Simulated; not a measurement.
# What PBEsol and HSE06 cost for Mg32O31Cl

The system is a supercell of composition Mg32O31Cl. A run at the HSE06 level (64 atoms, 1×1×1 shifted k mesh) finished in 65 s, on one NVIDIA H100 GPU and 2 threads of an AMD EPYC 7R13 (Zen 3). Every run below took under five minutes.

Cell: 64 atoms, edges of 8.429 Å, angles of 90°, 9.36 Å³ per atom. Single point with forces, populations and analysis of states, run with an electronic-structure code. Settings: plane waves to 420 eV with PAW; a 1×1×1 shifted k mesh; spin-polarised; symmetry off. HSE06 took 65 s on one NVIDIA H100 GPU and 2 threads of an AMD EPYC 7R13 (Zen 3). Result: gap 0.40 eV, largest force 0.085 eV/Å, net moment 1.00 μB.

At one k point in this cell, the results of HSE06 may be off.

Starting cell: 64 atoms, edges of 8.429 Å, angles of 90°, 9.36 Å³ per atom. Its atoms' positions may differ from those above. Relaxation of the atoms, computed with an electronic-structure code. Further output: populations. Settings: plane waves to 420 eV with PAW; a 1×1×1 shifted k mesh; spin-polarised; symmetry off. PBEsol took 16 s on one NVIDIA H100 GPU and 2 threads of an AMD EPYC 7R13 (Zen 3). Result: gap 0.05 eV, net moment 0.87 μB.

The HSE06 run was launched with `dft run in.yaml --threads 2 --pin off --max-ram 20900MiB --runs-dir r --events-out ev --progress --plain --backend cuda --devices 0, --max-vram 18GiB`.

Times are wall-clock times, each measured once on a shared host, where other jobs can slow it. Other jobs may have used the GPU too. The times of the program are those of a development build of December 2026. With spin, its times can include a search for a lower state. Gaps lie between the cell's highest filled and lowest empty level on the k mesh. The 1×1×1 mesh is coarse, and a denser one would cost more. Results belong to these settings; their convergence is not shown here.
